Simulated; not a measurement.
# How long does r²SCAN take for CAlOTe?

CAlOTe (SMILES [C-]1=[Te]2[O][Al]12) has 4 atoms, and is taken here with a charge of −1 and with spin multiplicity 3, which need not be its ground state. A run at the r²SCAN-D4/def2-SVPD level (102 basis functions) needed 6.9 s, on 1 thread of an Arm Neoverse V2.

Neighbour distances include: Al–Te 2.73 Å, Te–O 2.09 Å, C–Te 2.15 Å, Al–O 1.75 Å. Single points, computed with an electronic-structure code. Settings: unrestricted. Each one ran with 1 thread of an Arm Neoverse V2.

| Method | Basis | Energy (hartree) | Wall time | Notes |
| --- | --- | --- | --- | --- |
| r²SCAN-D4 | def2-SVPD (102 functions) | −623.58534 | 6.9 s | no search from other starts; core potential |
| HF | STO-3G (46 functions) | −6897.09651 | 3.3 s |  |

No cost ratio is given, since the runs differ in settings.

The r²SCAN-D4/def2-SVPD run was launched with `dft run input.yaml --threads 1 --pin off --max-ram 2610MiB --events-out events.jsonl --progress --plain --runs-dir runs`.

Each time is the wall time of a single run on a host shared with other jobs, which makes it rough. The times of the program are those of a development build of December 2026. Unless noted, its times include a search for a lower state from other starts. Results belong to these settings; their convergence is not shown here.
